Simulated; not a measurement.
Timings for CH8N3Nb: HF and r²SCAN

CH8N3Nb has 13 atoms, and is taken here as neutral and with spin multiplicity 3, which need not be its ground state. A run at the r²SCAN-D4/def2-SVP level (127 basis functions) finished in 3.9 s, on 2 threads of an Intel Xeon 6975P-C (Granite Rapids).

Neighbour distances: Nb–N 1.77 to 1.96 Å, Nb–C 2.14 Å, N–H 1.01 to 1.02 Å, C–H 1.09 to 1.10 Å. No bond of normal length joins CH5N2Nb and NH3, which come within 3.07 Å. Single points, computed with an electronic-structure code. Settings: unrestricted. Each one ran with 2 threads of an Intel Xeon 6975P-C (Granite Rapids).

Method     Basis                     Energy (hartree)  Wall time  Notes
r²SCAN-D4  def2-SVP (127 functions)  −263.86833        3.9 s      no search from other starts; core potential
HF         STO-3G (55 functions)     −3919.25432       2.5 s

No cost ratio is given, since the runs differ in settings. ⟨S²⟩ of the unrestricted determinant reaches 2.39, against 2.00 for a pure spin state.

The r²SCAN-D4/def2-SVP run was launched with:
    dft run input.yaml --threads 2 --pin off --max-ram 6090MiB --events-out events.jsonl --progress --plain --runs-dir runs

Times are wall-clock times, each measured once on a shared host, where other jobs can slow it. The program was a development build of December 2026, and later builds may differ in speed. Unless noted, its times include a search for a lower state from other starts. Results belong to these settings; their convergence is not shown here.
